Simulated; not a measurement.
# The cost of calculations on Si72CN95

The system is a supercell of composition Si72CN95 with a charge of −1 per cell. A run at the HSE06 level (168 atoms, 1×1×1 shifted k mesh) took 98 s, on one NVIDIA GB300 GPU and 8 threads of an Arm Neoverse V2.

Cell: 168 atoms, edges of 15.249, 15.249 and 8.731 Å, angles of 90°, 90° and 120°, 10.47 Å³ per atom. Single points with forces, populations and analysis of states, run with an electronic-structure code. Settings: a 1×1×1 shifted k mesh; no spin polarisation; symmetry off.
- LDA (plane waves to 420 eV with PAW): 10 s on one NVIDIA H100 GPU and 4 threads of an AMD EPYC 7R13 (Zen 3); gap 3.09 eV, largest force 0.061 eV/Å
- PBE (plane waves to 420 eV with PAW): 11 s on one NVIDIA H100 GPU and 4 threads of an AMD EPYC 7R13 (Zen 3); gap 3.24 eV, largest force 0.041 eV/Å
- r²SCAN (plane waves to 500 eV with PAW): 19 s on one NVIDIA H100 GPU and 4 threads of an AMD EPYC 7R13 (Zen 3); gap 3.72 eV, largest force 0.091 eV/Å
- HSE06 (plane waves to 420 eV with PAW): 98 s on one NVIDIA GB300 GPU and 8 threads of an Arm Neoverse V2; gap 4.41 eV, largest force 0.084 eV/Å
- PBE0 (plane waves to 420 eV with PAW): 2.2 min on one NVIDIA H100 GPU and 4 threads of an AMD EPYC 7R13 (Zen 3); gap 5.17 eV, largest force 0.089 eV/Å

No ratio to PBE is drawn for r²SCAN, HSE06 or PBE0, because of different hardware or settings or a GPU on a shared host. The gap is 1.17 eV wider with HSE06 than with PBE.

The HSE06 run was launched with `dft run in.yaml --threads 8 --pin off --max-ram 118750MiB --runs-dir r --events-out ev --progress --plain --backend cuda --devices 0,`.

Times are wall-clock times, each measured once on a shared host, where other jobs can slow it. Other jobs may have used the GPU too. The program was a development build of December 2026, and later builds may differ in speed. Gaps lie between the cell's highest filled and lowest empty level on the k mesh. The 1×1×1 mesh is coarse, and a denser one would cost more. Results belong to these settings; their convergence is not shown here.
